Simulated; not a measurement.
# How long does r²SCAN take for HfSn3O8?

The system is a crystal of composition HfSn3O8. A relaxation of cell and atoms at the r²SCAN level (12 atoms, 6×6×6 k mesh) needed 3.9 min, on 2 threads of an Intel Xeon Platinum 8124M (Skylake/Cascade Lake). Every run below took under ten minutes.

Starting cell: 12 atoms, space group P-42m, edges of 5.029, 5.029 and 5.371 Å, angles of 90°, 11.32 Å³ per atom. Relaxation of cell and atoms, run with an electronic-structure code. Further output: fields on a grid. Settings: plane waves to 500 eV with PAW; a 6×6×6 k mesh; no spin polarisation. r²SCAN took 3.9 min on 2 threads of an Intel Xeon Platinum 8124M (Skylake/Cascade Lake). Result: relaxed volume 11.33 Å³/atom, gap 2.48 eV.

Starting cell: 12 atoms, space group P-42m, edges of 5.085, 5.085 and 5.465 Å, angles of 90°, 11.78 Å³ per atom. Relaxation of cell and atoms, computed with an electronic-structure code. Settings: plane waves to 420 eV with PAW; a 6×6×6 k mesh; no spin polarisation. PBE took 5.3 min on 2 threads of an Arm Neoverse N1. Result: relaxed volume 11.76 Å³/atom, gap 1.59 eV.

The r²SCAN run was launched with `dft run input.yaml --threads 2 --pin off --max-ram 5120MiB --backend cpu --events-out ev --progress --plain --runs-dir out`.

Times are wall-clock times, each measured once on a shared host, where other jobs can slow it. The program was a development build of December 2026, and later builds may differ in speed. Gaps are read on the k mesh, which can miss the band edges. Results belong to these settings; their convergence is not shown here.
